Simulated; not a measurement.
The cost of calculations on C3H3O

C3H3O has 7 atoms, and is taken here with a charge of −1 and with spin multiplicity 1. A run at the CCSD(T)/def2-TZVPPD level (202 basis functions) took 79 s, on 2 threads of an Arm Neoverse V2. Every run below took under five minutes.

Neighbour distances: C–C 1.28 to 1.34 Å, O–H 0.96 to 1.02 Å, C–H 1.11 Å. No bond of normal length joins H2O and C3H, which come within 1.83 Å. Single points, computed with an electronic-structure code. Settings: def2-TZVPPD (202 functions). Hardware for each run: 2 threads of an Arm Neoverse V2.

Method     Energy (hartree)  Correlation energy (hartree)  HOMO–LUMO gap (eV)  Wall time  Notes
PBE-D4     −191.04825        –                             –                   2.4 s
r²SCAN-D4  −191.16199        –                             –                   4.2 s
B3LYP-D4   −191.29161        –                             –                   3.0 s
PBE0-D4    −191.04446        –                             2.91                2.8 s
ωB97M-V    −191.20348        –                             –                   9.5 s
CCSD(T)    −190.89056        −0.77090                      –                   79 s       4 frozen orbitals

At the same numerical settings on the same kind of machine, r²SCAN-D4 took about 1.8 times as long as PBE-D4, ωB97M-V about 4.0 times and CCSD(T) about 33 times.

The CCSD(T) run was launched with:
    dft run in.yaml --threads 2 --pin off --events-out ev --progress --plain --max-ram 4352MiB

Each time is the wall time of a single run on a shared host, where other jobs can slow it. The program was a development build of December 2026, and later builds may differ in speed. Unless noted, its times include a search for a lower state from other starts. The results hold for the settings shown, and need not be converged.
